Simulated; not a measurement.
# Li20 at 7 levels of theory: results, times and hardware

Li20 has 20 atoms, and is taken here as neutral and with spin multiplicity 1. A run at the RPA@PBE/def2-TZVP level (280 basis functions) took 26 s, on 4 threads of an Arm Neoverse V1, building on an earlier run. Every run below took under a minute.

Neighbour distances: Li–Li 3.03 to 3.16 Å. Single points, run with an electronic-structure code. Settings: def2-TZVP (280 functions); no search from other starts; started from an earlier run. Hardware for each run: 4 threads of an Arm Neoverse V1.

| Method | Energy (hartree) | Correlation energy (hartree) | HOMO–LUMO gap (eV) | Wall time | Notes |
| --- | --- | --- | --- | --- | --- |
| PBE | −150.01109 | – | 0.57 | 8.5 s | also forces |
| r²SCAN | −150.32924 | – | 0.63 | 16 s |  |
| B3LYP | −150.53408 | – | 1.28 | 12 s |  |
| PBE0 | −150.08377 | – | 1.40 | 14 s |  |
| r²SCANh | −150.32244 | – | 0.93 | 21 s |  |
| MP2 | −149.85850 | −0.90327 | – | 9.5 s | no frozen orbitals |
| RPA@PBE | −150.83924 | −1.96656 | – | 26 s | no frozen orbitals |

No ratio to PBE is drawn for the higher levels, since the runs differ in settings.

The RPA@PBE run was launched with `dft run in.yaml --threads 4 --pin off --events-out ev --progress --plain --max-ram 4787MiB`.

Times are wall-clock times, each measured once on a shared host, where other jobs can slow it. The times of the program are those of a development build of December 2026. Results belong to these settings; their convergence is not shown here.
